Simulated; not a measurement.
# C4H5NO2S2: results and run times by method

C4H5NO2S2 (SMILES CSc1nc([SH]=O)co1) has 14 atoms, and is taken here as neutral and with spin multiplicity 1. A run at the r²SCAN-D4/def2-SVP level (159 basis functions) needed 2.9 s, on 4 threads of an Arm Neoverse V1.

Neighbour distances include: S–O 1.46 Å, C–S 1.72 to 1.82 Å, C–O 1.34 to 1.36 Å, C–N 1.30 to 1.37 Å. Single points, run with an electronic-structure code. Each run used 4 threads of an Arm Neoverse V1.

| Method | Basis | Energy (hartree) | Wall time | Notes |
| --- | --- | --- | --- | --- |
| r²SCAN-D4 | def2-SVP (159 functions) | −1156.16361 | 2.9 s | no search from other starts |
| HF | STO-3G (58 functions) | −1140.10532 | 0.32 s |  |

No ratio is drawn from the two times, since the runs differ in settings.

The r²SCAN-D4/def2-SVP run was launched with `dft run input.yaml --threads 4 --pin off --max-ram 7830MiB --events-out events.jsonl --progress --plain --runs-dir runs`.

Each time is the wall time of a single run on a host shared with other jobs, which makes it rough. The program was a development build of December 2026, and later builds may differ in speed. Unless noted, its times include a search for a lower state from other starts. Results belong to these settings; their convergence is not shown here.
